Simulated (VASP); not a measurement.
# Timings for Li28: PBEsol and r²SCAN

The system is a slab of composition Li28. A run at the r²SCAN level (28 atoms, 2×2×1 k mesh) took 63 min in VASP, with 1 MPI rank on an Intel Xeon (Emerald Rapids).

Cell: 28 atoms, edges of 10.470, 9.067 and 17.936 Å, angles of 90°, 90° and 54.7°. Single point with forces and stress, computed with VASP 6.6.1. Settings: plane waves to 520 eV with PAW (Li_sv); a 2×2×1 k mesh; no spin polarisation. PBEsol took 22 min with 1 MPI rank on an Intel Xeon. Result: no gap, largest force 0.056 eV/Å.

Another structure of this composition: 28 atoms, edges of 10.470, 10.470 and 14.490 Å, angles of 90°. Single point with forces and stress, run with VASP 6.6.1. Settings: plane waves to 520 eV with PAW (Li_sv); a 2×2×1 k mesh; no spin polarisation. r²SCAN took 63 min with 1 MPI rank on an Intel Xeon (Emerald Rapids). Result: no gap, largest force 0.139 eV/Å.

The time of r²SCAN includes a first step with PBE, which took 10 min.

Each step of the r²SCAN run was launched with `mpirun -np 1 vasp_std > vasp.out`.

Each time is the wall time of a single run on a shared host, where other jobs can slow it. Results belong to these settings; their convergence is not shown here.
